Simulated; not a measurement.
# The cost of calculations on ZrS3

The system is a crystal of composition ZrS3. A relaxation of cell and atoms at the r²SCAN+rVV10 level (4 atoms, 6×6×6 k mesh) needed 48 s, on 2 threads of an AMD EPYC (Zen 3).

Starting cell: 4 atoms, space group Fm-3m, edges of 4.505 Å, angles of 60°, 16.17 Å³ per atom. Relaxation of cell and atoms, computed with an electronic-structure code. Settings: plane waves to 500 eV with PAW; a 6×6×6 k mesh; no spin polarisation. r²SCAN+rVV10 took 48 s on 2 threads of an AMD EPYC (Zen 3). Result: relaxed volume 16.81 Å³/atom, no gap.

Starting cell: 4 atoms, space group Fm-3m, edges of 4.959 Å, angles of 60°, 21.56 Å³ per atom. Relaxation of cell and atoms, run with an electronic-structure code. Settings: plane waves to 420 eV with PAW; a 6×6×6 k mesh; no spin polarisation. PBEsol took 12 s on 2 threads of an AMD EPYC (Zen 3). Result: relaxed volume 16.17 Å³/atom, no gap.

The r²SCAN+rVV10 run was launched with `dft run input.yaml --threads 2 --pin off --max-ram 2211MiB --backend cpu --events-out ev --progress --plain --runs-dir out`.

Times are wall-clock times, each measured once on a host shared with other jobs, which makes it rough. The times of the program are those of a development build of December 2026. Results belong to these settings; their convergence is not shown here.
